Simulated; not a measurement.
# What PBEsol and r²SCAN cost for Bi6Te2Se7

The system is a crystal of composition Bi6Te2Se7. A run at the r²SCAN level (15 atoms, 6×6×4 k mesh) needed 97 s, on 4 threads of an Intel Xeon Platinum 8488C (Sapphire Rapids). Every run below took under five minutes.

Cell: 15 atoms, space group Cm, edges of 7.249, 7.251 and 10.012 Å, angles of 83.2°, 76.2° and 60°, 29.51 Å³ per atom. Single points with forces, stress and bands on a path, computed with an electronic-structure code. Settings: a 6×6×4 k mesh; no spin polarisation. Hardware for each run: 4 threads of an Intel Xeon Platinum 8488C (Sapphire Rapids).

| Method | Basis | Gap (eV) | Pressure (GPa) | Largest force (eV/Å) | Wall time |
| --- | --- | --- | --- | --- | --- |
| PBEsol | PAW, 420 eV | 0.19 | 0.0 | 0.001 | 4.1 min |
| r²SCAN | PAW, 500 eV | 0.50 | 1.8 | 0.226 | 97 s |

No ratio is drawn from the two times, since the runs differ in settings.

The r²SCAN run was launched with `dft run input.yaml --threads 4 --pin off --max-ram 10240MiB --backend cpu --events-out ev --progress --plain --runs-dir out`.

Times are wall-clock times, each measured once on a shared host, where other jobs can slow it. The program was a development build of December 2026, and later builds may differ in speed. Gaps are read on the k mesh, which can miss the band edges. The results hold for the settings shown, and need not be converged.
